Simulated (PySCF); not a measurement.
Timings for C2H5ClO2Si: PBE, B3LYP and more

C2H5ClO2Si has 11 atoms, and is taken here as neutral and with spin multiplicity 1. An NMR calculation at the B3LYP/pcSseg-2 level (300 basis functions) needed 47 s in PySCF, on 1 thread of an Arm Neoverse V1.

Neighbour distances include: C–Cl 1.80 Å, Si–O 1.64 to 1.69 Å, Si–C 1.90 to 2.31 Å, C–O 1.43 Å. NMR calculations, run with PySCF 2.14.0 (with in-house routines). Settings: pcSseg-2 (300 functions); density fitting. Each one ran with 1 thread of an Arm Neoverse V1.

Method  Mean C shielding (ppm)  Mean H shielding (ppm)  HOMO–LUMO gap (eV)  Wall time
BP86    107.7                   26.67                   5.59                62 s
PBE     108.1                   26.60                   5.55                61 s
B3LYP   108.9                   26.98                   7.42                47 s
B97-2   115.6                   27.00                   7.60                47 s
PBE0    116.1                   26.85                   7.88                46 s

On like hardware and at like settings, PBE0 took about 0.75 times as long as PBE. A ratio under one can come from fewer iterations or a quieter host.

Each time is the wall time of a single run on a host shared with other jobs, which makes it rough. Results belong to these settings; their convergence is not shown here.
